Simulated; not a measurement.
How long does r²SCAN take for Rb4CdS3?

The system is a crystal of composition Rb4CdS3. A run at the r²SCAN level (8 atoms, 4×4×4 k mesh) finished in 81 s, on 1 thread of an Intel Xeon at 2.5 GHz (Skylake/Cascade Lake). Every run below took under five minutes.

Cell: 8 atoms, space group P4/mmm, edges of 6.409, 6.409 and 10.730 Å, angles of 90°, 55.09 Å³ per atom. Single points with forces and stress, computed with an electronic-structure code. Settings: no spin polarisation. Hardware for each run: 1 thread of an Intel Xeon at 2.5 GHz (Skylake/Cascade Lake).

Method  Basis        k mesh  Gap (eV)  Pressure (GPa)  Largest force (eV/Å)  Wall time
PBE     PAW, 420 eV  2×2×2   1.17      0.1             0.035                 11 s
r²SCAN  PAW, 500 eV  4×4×4   1.62      −0.3            0.195                 81 s

No ratio is drawn from the two times, since the runs differ in settings.

The r²SCAN run was launched with:
    dft run input.yaml --threads 1 --pin off --max-ram 2560MiB --backend cpu --events-out ev --progress --plain --runs-dir out

Each time is the wall time of a single run on a host shared with other jobs, which makes it rough. The program was a development build of December 2026, and later builds may differ in speed. Gaps are read on the k mesh, which can miss the band edges. Results belong to these settings; their convergence is not shown here.
